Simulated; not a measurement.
# SiS: results and run times by method

The system is a crystal of composition SiS. A run at the HSE06 level (8 atoms, 2×1×4 k mesh) needed 2.1 min, on 4 threads of an Intel Xeon Platinum 8259CL (Cascade Lake).

Cell: 8 atoms, space group Pmna, edges of 6.597, 23.968 and 3.919 Å, angles of 90°, 77.46 Å³ per atom. Single points with forces, stress and bands on a path, computed with an electronic-structure code. Settings: no spin polarisation. Hardware for each run: 4 threads of an Intel Xeon Platinum 8259CL (Cascade Lake).

| Method | Basis | k mesh | Gap (eV) | Pressure (GPa) | Largest force (eV/Å) | Wall time | Notes |
| --- | --- | --- | --- | --- | --- | --- | --- |
| PBE | PAW, 420 eV | 4×2×6 | 0.63 | 0.5 | 0.291 | 23 s |  |
| r²SCAN | PAW, 500 eV | 4×2×6 | 0.84 | 0.1 | 0.018 | 26 s |  |
| HSE06 | PAW, 420 eV | 2×1×4 | 1.38 | 0.1 | 0.093 | 2.1 min |  |
| PBE0 | PAW, 420 eV | 2×1×4 | 2.09 | 0.0 | 0.110 | 2.3 min | also fields on a grid |

No ratio to PBE is drawn for r²SCAN, HSE06 or PBE0, since the runs differ in settings.

Starting cell: 8 atoms, space group Pmna, edges of 6.568, 23.962 and 3.896 Å, angles of 90°, 76.64 Å³ per atom. Relaxation of cell and atoms, run with an electronic-structure code. Further output: fields on a grid. Settings: plane waves to 500 eV with PAW; a 4×2×6 k mesh; no spin polarisation. r²SCAN+rVV10 took 4.2 min on 4 threads of an Intel Xeon Platinum 8259CL (Cascade Lake). Result: relaxed volume 77.46 Å³/atom, gap 0.82 eV.

The HSE06 run was launched with `dft run input.yaml --threads 4 --pin off --max-ram 5529MiB --backend cpu --events-out ev --progress --plain --runs-dir out`.

Each time is the wall time of a single run on a host shared with other jobs, which makes it rough. The program was a development build of December 2026, and later builds may differ in speed. Gaps are read on the k mesh, which can miss the band edges. The results hold for the settings shown, and need not be converged.
